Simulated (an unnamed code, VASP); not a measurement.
# The cost of calculations on C2H6O

The system is a periodic cell of composition C2H6O. A relaxation of cell and atoms at the r²SCAN level (36 atoms, 4×4×4 k mesh) needed 4.8 min in the unnamed code, on 8 threads of an Arm Neoverse V1.

Starting cell: 36 atoms, space group Pc, edges of 5.404, 6.852 and 8.117 Å, angles of 90°, 102° and 90°, 8.17 Å³ per atom. Relaxation of cell and atoms, run with the unnamed code. Settings: plane waves to 500 eV with PAW; a 4×4×4 k mesh; no spin polarisation. r²SCAN took 4.8 min on 8 threads of an Arm Neoverse V1. Result: relaxed volume 8.30 Å³/atom, gap 6.27 eV.

The cell is the same as at the start above. Single point with forces, stress and fields on a grid, computed with VASP 6.6.1. Settings: plane waves to 520 eV with PAW (C, H, O); a 4×4×4 k mesh; no spin polarisation; PBE-D3(BJ). Result: gap 5.74 eV, pressure 0.0 GPa, largest force 0.128 eV/Å.

A busy host probably lengthened the run of PBE-D3(BJ).

The r²SCAN run was launched with `dft run input.yaml --threads 8 --pin off --max-ram 16384MiB --backend cpu --events-out ev --progress --plain --runs-dir out`.

Times are wall-clock times, each measured once on a host shared with other jobs, which makes it rough. The times of the unnamed code are those of a development build of December 2026. Gaps are read on the k mesh, which can miss the band edges. Results belong to these settings; their convergence is not shown here.
